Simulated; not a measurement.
How long does CCSD(T) take for C3H8Mg?

C3H8Mg (SMILES CC[CH2][MgH]) has 12 atoms, and is taken here as neutral and with spin multiplicity 1. A run at the CCSD(T)/def2-SVP level (100 basis functions) finished in 9.3 s, on 2 threads of an Arm Neoverse V2.

Neighbour distances: Mg–C 2.12 Å, C–C 1.53 to 1.54 Å, Mg–H 1.71 Å, C–H 1.10 to 1.11 Å. Single points, computed with an electronic-structure code. Each one ran with 2 threads of an Arm Neoverse V2.

Method   Basis                       Energy (hartree)  Correlation energy (hartree)  HOMO–LUMO gap (eV)  Dipole (D)  Wall time  Notes
PBE0     def2-TZVPD (218 functions)  −318.96123        –                             5.89                0.75        6.9 s      also forces
MP2      def2-TZVPP (237 functions)  −318.62010        −0.74533                      –                   –           4.5 s      4 frozen orbitals
CCSD(T)  def2-SVP (100 functions)    −318.22881        −0.55308                      –                   –           9.3 s      4 frozen orbitals

No ratio to PBE0/def2-TZVPD is drawn for MP2/def2-TZVPP or CCSD(T)/def2-SVP, since the runs differ in settings.

Another geometry was used too. Neighbour distances: Mg–C 2.10 Å, C–C 1.52 Å, Mg–H 1.69 Å, C–H 1.09 to 1.10 Å. Single point, run with an electronic-structure code. Settings: def2-SVP (100 functions); no search from other starts. r²SCAN-D4 took 2.0 s on 2 threads of an Arm Neoverse V2. Result: energy −318.90153 hartree.

The CCSD(T)/def2-SVP run was launched with:
    dft run input.yaml --threads 2 --pin off --max-ram 4350MiB --events-out events.jsonl --progress --plain --runs-dir runs

Times are wall-clock times, each measured once on a shared host, where other jobs can slow it. The times of the program are those of a development build of December 2026. Unless noted, its times include a search for a lower state from other starts. Results belong to these settings; their convergence is not shown here.
